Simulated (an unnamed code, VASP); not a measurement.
# The cost of calculations on AlAsS3

The system is a crystal of composition AlAsS3. A relaxation of cell and atoms at the r²SCAN+rVV10 level (5 atoms, 6×6×6 k mesh) took 9.2 min in VASP, with 1 MPI rank on an AMD EPYC (Zen 4).

Starting cell: 5 atoms, space group Pm-3m, edges of 4.655 Å, angles of 90°, 20.17 Å³ per atom. Relaxation of cell and atoms, computed with VASP 6.6.1. Settings: plane waves to 550 eV with PAW (Al, As, S); a 6×6×6 k mesh; no spin polarisation. r²SCAN+rVV10 took 9.2 min with 1 MPI rank on an AMD EPYC (Zen 4). Result: relaxed volume 20.59 Å³/atom, no gap.

The time of r²SCAN+rVV10 includes a first relaxation with PBE, which took 58 s.

Starting cell: 10 atoms, space group P1, edges of 4.658, 4.665 and 9.451 Å, angles of 90.1°, 90.2° and 89.8°, 20.54 Å³ per atom. Relaxation of cell and atoms, computed with the unnamed code. Further output: fields on a grid. Settings: plane waves to 420 eV with PAW; a 4×4×2 k mesh; no spin polarisation; PBEsol. Result: relaxed volume 23.68 Å³/atom, gap 1.73 eV.

Each step of the r²SCAN+rVV10 run was launched with `mpirun -np 1 vasp_std > vasp.out`.

Times are wall-clock times, each measured once on a shared host, where other jobs can slow it. The unnamed code was a development build of December 2026. Gaps are read on the k mesh, which can miss the band edges. The results hold for the settings shown, and need not be converged.
